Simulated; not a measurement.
# Timings for CHGaS: PBE, CCSDT(Q) and more

CHGaS has 4 atoms, and is taken here as neutral and with spin multiplicity 1. A run at the CCSDT(Q)/cc-pVDZ level (64 basis functions) needed 81 s, on 1 thread of an Arm Neoverse V1. Every run below took under five minutes.

Neighbour distances: Ga–S 2.01 Å, Ga–C 1.85 Å, C–H 1.08 Å. Single points, run with an electronic-structure code. Settings: cc-pVDZ (64 functions). Hardware for each run: 1 thread of an Arm Neoverse V1.

| Method | Energy (hartree) | Correlation energy (hartree) | Wall time | Notes |
| --- | --- | --- | --- | --- |
| PBE | −2361.09331 | – | 19 s | unrestricted |
| revPBE | −2361.38770 | – | 17 s | unrestricted |
| B97M-V | −2361.13618 | – | 62 s | unrestricted |
| r²SCAN | −2361.55167 | – | 70 s | unrestricted |
| HF | −2359.11408 | – | 8.5 s | unrestricted |
| B3LYP | −2361.67175 | – | 15 s | unrestricted |
| PBE0 | −2361.16652 | – | 16 s | unrestricted |
| ωB97M-V | −2361.45531 | – | 65 s | unrestricted |
| B2PLYP | −2361.00594 | – | 24 s | 20 frozen orbitals; unrestricted |
| MP2 | −2359.37614 | −0.26206 | 13 s | 20 frozen orbitals; unrestricted |
| RPA@PBE | −2359.54927 | −0.49051 | 35 s | 20 frozen orbitals; unrestricted |
| MRCISD+Q(8,8) | −2359.39640 | – | 27 s | frozen core |
| CCSD(T) | −2359.39531 | −0.33126 | 7.5 s | 20 frozen orbitals |
| CCSDT(Q) | −2359.40526 | −0.34120 | 81 s | 20 frozen orbitals |

On like hardware and at like settings, CCSD(T) took about 0.28 times as long as MRCISD+Q(8,8), and CCSDT(Q) about 3.0 times. A ratio under one can come from fewer iterations or a quieter host. ⟨S²⟩ of the unrestricted determinant reaches 1.01, against 0.00 for a pure spin state. CCSDT(Q) lies 9.95 millihartree below CCSD(T). The T1 diagnostic reaches 0.056, so coupled cluster is less dependable here than usual.

The CCSDT(Q) run was launched with `dft run in.yaml --threads 1 --pin off --events-out ev --progress --plain --max-ram 2393MiB`.

Each time is the wall time of a single run on a host shared with other jobs, which makes it rough. The times of the program are those of a development build of December 2026. Unless noted, its times include a search for a lower state from other starts. The results hold for the settings shown, and need not be converged.
